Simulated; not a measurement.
# How long does r²SCAN take for TiTl2F6?

The system is a crystal of composition TiTl2F6. A relaxation of cell and atoms at the r²SCAN+rVV10 level (9 atoms, 8×8×8 k mesh) needed 3.2 min, on 4 threads of an Arm Neoverse V2. Every run below took under five minutes.

Starting cell: 9 atoms, space group Immm, edges of 8.457 Å, angles of 159.4°, 133.8° and 51.1°, 16.98 Å³ per atom. Relaxation of cell and atoms, computed with an electronic-structure code. Settings: plane waves to 500 eV with PAW; an 8×8×8 k mesh; no spin polarisation. r²SCAN+rVV10 took 3.2 min on 4 threads of an Arm Neoverse V2. Result: relaxed volume 16.29 Å³/atom, no gap.

Starting cell: 9 atoms, space group Immm, edges of 6.601 Å, angles of 147.4°, 107.2° and 82.1°, 16.06 Å³ per atom. Relaxation of cell and atoms, run with an electronic-structure code. Further output: fields on a grid. Settings: plane waves to 420 eV with PAW; a 6×6×6 k mesh; no spin polarisation. PBEsol took 3.5 min on 4 threads of an Arm Neoverse V2. Result: relaxed volume 16.98 Å³/atom, no gap.

The r²SCAN+rVV10 run was launched with `dft run input.yaml --threads 4 --pin off --max-ram 4608MiB --backend cpu --events-out ev --progress --plain --runs-dir out`.

Each time is the wall time of a single run on a host shared with other jobs, which makes it rough. The program was a development build of December 2026, and later builds may differ in speed. Results belong to these settings; their convergence is not shown here.
